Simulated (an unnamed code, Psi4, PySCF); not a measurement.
The cost of calculations on BPH4

BPH4 (SMILES [BH2-]P) has 6 atoms, and is taken here with a charge of −1 and with spin multiplicity 2.

Neighbour distances: B–P 1.84 Å, P–H 1.44 Å, B–H 1.19 to 1.20 Å. Single points, run with the unnamed code. Settings: STO-3G (18 functions); unrestricted. Each run used 1 thread of an Intel Xeon Platinum 8259CL (Cascade Lake).

Method    Energy (hartree)  Correlation energy (hartree)  Wall time  Notes
BLYP      −364.16734        –                             1.9 s
PBE       −364.00858        –                             2.0 s
r²SCAN    −364.20034        –                             4.5 s
HF        −363.39371        –                             0.16 s
B3LYP     −364.24799        –                             2.1 s
PBE0      −364.07166        –                             2.0 s
ωB97M-V   −364.23593        –                             20 s
B2PLYP    −364.00634        –                             2.4 s      6 frozen orbitals
MP2       −363.45872        −0.06501                      0.18 s     6 frozen orbitals
RPA@PBE   −363.54064        −0.16105                      2.8 s      6 frozen orbitals
CCSD(T)   −363.48987        −0.09616                      0.30 s     6 frozen orbitals
CCSDT     −363.49011        −0.09640                      1.0 s      6 frozen orbitals
CCSDT(Q)  −363.49011        −0.09641                      1.3 s      6 frozen orbitals
CCSDTQ    −363.49011        −0.09640                      45 s       6 frozen orbitals
full CI   −363.49008        –                             5.1 s      6 frozen orbitals

No ratio to PBE is drawn for the higher levels, because of different settings or searches for a lower state. CCSDTQ lies 0.24 millihartree below CCSD(T).

The geometry is the same as above. Single points, computed with PySCF 2.14.0. Settings: STO-6G (18 functions); unrestricted. Hardware for each run: 1 thread of an AMD EPYC 7R43 (Zen 3).

Method   Energy (hartree)  Correlation energy (hartree)  Notes
PBE      −366.92063        –
r²SCAN   −367.11546        –
B3LYP    −367.16099        –
B2PLYP   −366.91117        –                             6 frozen orbitals
MP2      −366.34862        −0.06540                      6 frozen orbitals
CISD     −366.37478        −0.09156                      6 frozen orbitals
CCSD(T)  −366.37995        −0.09673                      6 frozen orbitals
CCSDT    −366.38019        −0.09697                      6 frozen orbitals

The highest filled level lies above zero in at least one run, where the extra charge is then held only by the finite basis. CCSDT lies 0.24 millihartree below CCSD(T).

The geometry is the same as above. Single points, computed with Psi4 1.11. Settings: unrestricted.

Method        Basis                        Energy (hartree)  Correlation energy (hartree)  Hardware                                               Notes
BP86          def2-TZVP (92 functions)     −368.63519        –                             1 thread, Intel Xeon Platinum 8488C (Sapphire Rapids)
r²SCAN        cc-pVTZ (120 functions)      −368.55261        –                             1 thread, Intel Xeon Platinum 8259CL (Cascade Lake)    also forces
HF            def2-SVP (52 functions)      −367.56459        –                             1 thread, Intel Xeon 6975P-C (Granite Rapids)
B3LYP-D3(BJ)  cc-pVTZ-F12 (187 functions)  −368.64796        –                             1 thread, Intel Xeon 6975P-C (Granite Rapids)          density fitting; also forces
MP2           def2-SVP (52 functions)      −367.78803        −0.22344                      1 thread, Intel Xeon Platinum 8581C (Emerald Rapids)   6 frozen orbitals; density fitting; density fitting for correlation
CCSD          6-31G (30 functions)         −367.75929        −0.15172                      1 thread, Intel Xeon Platinum 8488C (Sapphire Rapids)  no frozen orbitals; density fitting

No ratio to BP86/def2-TZVP is drawn for the higher levels, since the runs differ in hardware or settings. The highest filled level lies above zero in at least one run, where the extra charge is then held only by the finite basis. A busy host probably lengthened the run of CCSD/6-31G.

The B3LYP-D3(BJ)/cc-pVTZ-F12 run was launched with:
    psi4 -i job.inp -o job.out -n 1

Each time is the wall time of a single run on a shared host, where other jobs can slow it. The times of the unnamed code are those of a development build of December 2026. Unless noted, its times include a search for a lower state from other starts. Results belong to these settings; their convergence is not shown here.
